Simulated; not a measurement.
What r²SCAN and CCSD(T) cost for CH9NOSi3

CH9NOSi3 (SMILES N[SiH2][SiH2][SiH2]C=O) has 15 atoms, and is taken here as neutral and with spin multiplicity 1. A run at the CCSD(T)/def2-SVP level (141 basis functions) finished in 15 s, on 2 threads of an Intel Xeon 6975P-C (Granite Rapids). Every run below took under a minute.

Neighbour distances include: Si–Si 2.36 to 2.38 Å, Si–N 1.73 Å, Si–C 1.95 Å, C–O 1.21 Å. Single points, computed with an electronic-structure code. Each run used 2 threads of an Intel Xeon 6975P-C (Granite Rapids).

Method   Basis                       Energy (hartree)  Correlation energy (hartree)  Wall time  Notes
MP2      def2-TZVPP (345 functions)  −1040.29644       −0.97271                      13 s       18 frozen orbitals
CCSD(T)  def2-SVP (141 functions)    −1039.69089       −0.88227                      15 s       18 frozen orbitals

No ratio is drawn from the two times, since the runs differ in settings.

Another geometry was used too. Neighbour distances include: Si–Si 2.32 to 2.33 Å, Si–N 1.72 Å, Si–C 1.92 Å, C–O 1.21 Å. Single point, computed with an electronic-structure code. Settings: def2-SVP (141 functions); no search from other starts. r²SCAN-D4 took 2.1 s on 2 threads of an Intel Xeon 6975P-C (Granite Rapids). Result: energy −1041.38878 hartree, HOMO–LUMO gap 3.22 eV.

The CCSD(T)/def2-SVP run was launched with:
    dft run input.yaml --threads 2 --pin off --max-ram 5220MiB --events-out events.jsonl --progress --plain --runs-dir runs

Times are wall-clock times, each measured once on a host shared with other jobs, which makes it rough. The program was a development build of December 2026, and later builds may differ in speed. Unless noted, its times include a search for a lower state from other starts. The results hold for the settings shown, and need not be converged.
